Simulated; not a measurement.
Timings for C2H7FSn: LDA, CCSD(T) and more

C2H7FSn (SMILES [CH3][SnH2][CH2]F) has 11 atoms, and is taken here as neutral and with spin multiplicity 1. A run at the CCSD(T)/def2-TZVPP level (241 basis functions) finished in 72 s, on 4 threads of an Intel Xeon Platinum 8581C (Emerald Rapids). Every run below took under five minutes.

Neighbour distances: Sn–C 2.14 to 2.17 Å, C–F 1.39 Å, Sn–H 1.71 Å, C–H 1.09 Å. Single points, computed with an electronic-structure code. Settings: core potential. Hardware for each run: 4 threads of an Intel Xeon Platinum 8581C (Emerald Rapids).

Method     Basis                       Energy (hartree)  Correlation energy (hartree)  HOMO–LUMO gap (eV)  Dipole (D)  Wall time  Notes
LDA        def2-TZVPP (241 functions)  −392.85271        –                             5.99                –           0.70 s
revPBE-D4  def2-TZVPP (241 functions)  −394.61405        –                             6.01                –           0.95 s
B97M-V     def2-TZVPP (241 functions)  −394.57544        –                             6.47                –           3.3 s
r²SCAN-D4  def2-TZVPP (241 functions)  −394.59570        –                             6.76                1.22        1.9 s      also forces
HSE06-D4   def2-TZVPP (241 functions)  −394.41019        –                             7.29                –           2.5 s
PBE0-D4    def2-TZVPP (241 functions)  −394.42175        –                             8.04                –           1.6 s
ωB97X-V    def2-TZVPP (241 functions)  −394.53481        –                             12.03               –           4.2 s
PBE-QIDH   def2-TZVPP (241 functions)  −394.19817        –                             –                   –           3.9 s      7 frozen orbitals
MP2        def2-QZVPP (463 functions)  −393.84824        −1.20107                      –                   –           18 s       7 frozen orbitals
RPA@PBE    def2-TZVPP (241 functions)  −394.06148        −1.47867                      –                   –           2.9 s      7 frozen orbitals
CCSD(T)    def2-TZVPP (241 functions)  −393.64084        −1.00378                      –                   –           72 s       7 frozen orbitals

With matching settings and hardware, PBE-QIDH/def2-TZVPP took about 1.2 times as long as B97M-V/def2-TZVPP, RPA@PBE/def2-TZVPP about 0.86 times and CCSD(T)/def2-TZVPP about 22 times. A ratio under one can come from fewer iterations or a quieter host. No ratio to B97M-V/def2-TZVPP is drawn for MP2/def2-QZVPP, since the runs differ in settings.

The CCSD(T)/def2-TZVPP run was launched with:
    dft run in.yaml --threads 4 --pin off --events-out ev --progress --plain --max-ram 10444MiB

Each time is the wall time of a single run on a host shared with other jobs, which makes it rough. The times of the program are those of a development build of December 2026. Unless noted, its times include a search for a lower state from other starts. The results hold for the settings shown, and need not be converged.
